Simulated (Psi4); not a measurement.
# BPH5F: results and run times by method

BPH5F (SMILES [BH3-][PH2+]F) has 8 atoms, and is taken here as neutral and with spin multiplicity 3, which need not be its ground state. A run at the CCSD/def2-SVPD level (107 basis functions) finished in 8.1 min in Psi4, on 1 thread of an Intel Xeon 6975P-C (Granite Rapids). Every run below took under ten minutes.

Neighbour distances: P–F 1.62 Å, B–P 1.90 Å, P–H 1.40 Å, B–H 1.19 Å. Single points, computed with Psi4 1.11. Settings: def2-SVPD (107 functions); unrestricted.

| Method | Energy (hartree) | Correlation energy (hartree) | Dipole (D) | Wall time | Hardware | Notes |
| --- | --- | --- | --- | --- | --- | --- |
| M06-L | −468.61566 | – | 1.04 | 3.4 min | 1 thread, AMD EPYC 7R43 (Zen 3) | also forces |
| PBE0 | −468.34655 | – | 1.12 | 2.9 min | 1 thread, AMD EPYC 7R43 (Zen 3) | also forces |
| CCSD | −467.78442 | −0.48285 | – | 8.1 min | 1 thread, Intel Xeon 6975P-C (Granite Rapids) | 7 frozen orbitals |

No ratio to M06-L is drawn for PBE0 or CCSD, since the runs differ in hardware or settings. The T1 diagnostic reaches 0.050, so coupled cluster is less dependable here than usual.

The CCSD run was launched with `python calc.py`.

Times are wall-clock times, each measured once on a host shared with other jobs, which makes it rough. The results hold for the settings shown, and need not be converged.
